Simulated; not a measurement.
# The cost of calculations on CH4GaO2

CH4GaO2 (SMILES [OH2+]C[O][Ga]) has 8 atoms, and is taken here with a charge of +1 and with spin multiplicity 1. A run at the r²SCAN-D4/def2-SVP level (94 basis functions) needed 1.4 s, on 2 threads of an Arm Neoverse V2. Every run below took under ten seconds.

Neighbour distances: Ga–O 1.93 Å, C–O 1.30 to 1.62 Å, O–H 0.98 Å, C–H 1.10 Å. Single points, run with an electronic-structure code. Each run used 2 threads of an Arm Neoverse V2.

| Method | Basis | Energy (hartree) | Wall time | Notes |
| --- | --- | --- | --- | --- |
| r²SCAN-D4 | def2-SVP (94 functions) | −2115.06181 | 1.4 s | no search from other starts |
| HF | STO-3G (37 functions) | −2088.05613 | 0.46 s |  |

No ratio is drawn from the two times, since the runs differ in settings.

The r²SCAN-D4/def2-SVP run was launched with `dft run input.yaml --threads 2 --pin off --max-ram 4350MiB --events-out events.jsonl --progress --plain --runs-dir runs`.

Times are wall-clock times, each measured once on a host shared with other jobs, which makes it rough. The times of the program are those of a development build of December 2026. Unless noted, its times include a search for a lower state from other starts. The results hold for the settings shown, and need not be converged.
